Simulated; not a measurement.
The cost of calculations on C4H4HfO2

C4H4HfO2 has 11 atoms, and is taken here as neutral and with spin multiplicity 3, which need not be its ground state. A run at the PBE0/def2-SVPD level (193 basis functions) needed 1.7 min, on 2 threads of an Arm Neoverse V2. Every run below took under five minutes.

Neighbour distances include: Hf–O 1.91 Å, Hf–C 2.20 Å, C–C 1.23 Å, O–H 0.96 Å. Single point, computed with an electronic-structure code. Settings: def2-SVPD (193 functions); unrestricted; core potential. PBE0 took 1.7 min on 2 threads of an Arm Neoverse V2. Result: energy −352.57714 hartree.

Another geometry was used too. Neighbour distances include: Hf–O 1.92 Å, Hf–C 2.22 Å, C–C 1.21 Å, O–H 0.96 Å. Single point, computed with an electronic-structure code. Settings: def2-SVP (136 functions); unrestricted; no search from other starts; core potential. r²SCAN-D4 took 11 s on 2 threads of an Arm Neoverse V2. Result: energy −352.76177 hartree.

The PBE0/def2-SVPD run was launched with:
    dft run input.yaml --threads 2 --pin off --max-ram 6090MiB --events-out events.jsonl --progress --plain --runs-dir runs

Each time is the wall time of a single run on a shared host, where other jobs can slow it. The times of the program are those of a development build of December 2026. Unless noted, its times include a search for a lower state from other starts. Results belong to these settings; their convergence is not shown here.
